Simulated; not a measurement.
# Timings for AlSi2H6: PBE, CCSD(T) and more

AlSi2H6 has 9 atoms, and is taken here with a charge of +1 and with spin multiplicity 1. A run at the CCSD(T)/def2-TZVPP level (210 basis functions) took 34 s, on 2 threads of an Arm Neoverse V1.

Neighbour distances: Si–Si 2.21 Å, Al–Si 2.52 Å, Si–H 1.48 to 1.72 Å, Al–H 1.57 Å. Single points, computed with an electronic-structure code. Settings: def2-TZVPP (210 functions). Hardware for each run: 2 threads of an Arm Neoverse V1.
- PBE-D4: 2.5 s; energy −824.27216 hartree
- r²SCAN-D4: 4.4 s; energy −824.62795 hartree
- B3LYP-D4: 3.2 s; energy −824.79423 hartree
- PBE0-D4: 3.5 s; energy −824.35432 hartree, HOMO–LUMO gap 5.23 eV
- ωB97M-V: 11 s; energy −824.63280 hartree
- CCSD(T) (15 frozen orbitals): 34 s; energy −823.37426 hartree, correlation energy −0.37801 hartree

With matching settings and hardware, r²SCAN-D4 took about 1.7 times as long as PBE-D4, ωB97M-V about 4.4 times and CCSD(T) about 14 times.

The CCSD(T) run was launched with `dft run in.yaml --threads 2 --pin off --events-out ev --progress --plain --max-ram 4352MiB`.

Each time is the wall time of a single run on a host shared with other jobs, which makes it rough. The times of the program are those of a development build of December 2026. Unless noted, its times include a search for a lower state from other starts. Results belong to these settings; their convergence is not shown here.
